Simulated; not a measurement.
# CH5B3 at 2 levels of theory: results, times and hardware

CH5B3 has 9 atoms, and is taken here with a charge of +1 and with spin multiplicity 2. A run at the r²SCAN-D4/def2-SVP level (81 basis functions) finished in 5.7 s, on 1 thread of an Arm Neoverse N1. Every run below took under ten seconds.

Neighbour distances: B–C 1.40 to 1.56 Å, B–B 1.80 Å, B–H 1.15 to 1.24 Å. Single points, computed with an electronic-structure code. Settings: unrestricted. Each run used 1 thread of an Arm Neoverse N1.

| Method | Basis | Energy (hartree) | Wall time | Notes |
| --- | --- | --- | --- | --- |
| r²SCAN-D4 | def2-SVP (81 functions) | −115.07473 | 5.7 s | no search from other starts |
| HF | STO-3G (25 functions) | −113.06338 | 0.24 s |  |

No ratio is drawn from the two times, since the runs differ in settings.

The r²SCAN-D4/def2-SVP run was launched with `dft run input.yaml --threads 1 --pin off --max-ram 2610MiB --events-out events.jsonl --progress --plain --runs-dir runs`.

Each time is the wall time of a single run on a shared host, where other jobs can slow it. The times of the program are those of a development build of December 2026. Unless noted, its times include a search for a lower state from other starts. Results belong to these settings; their convergence is not shown here.
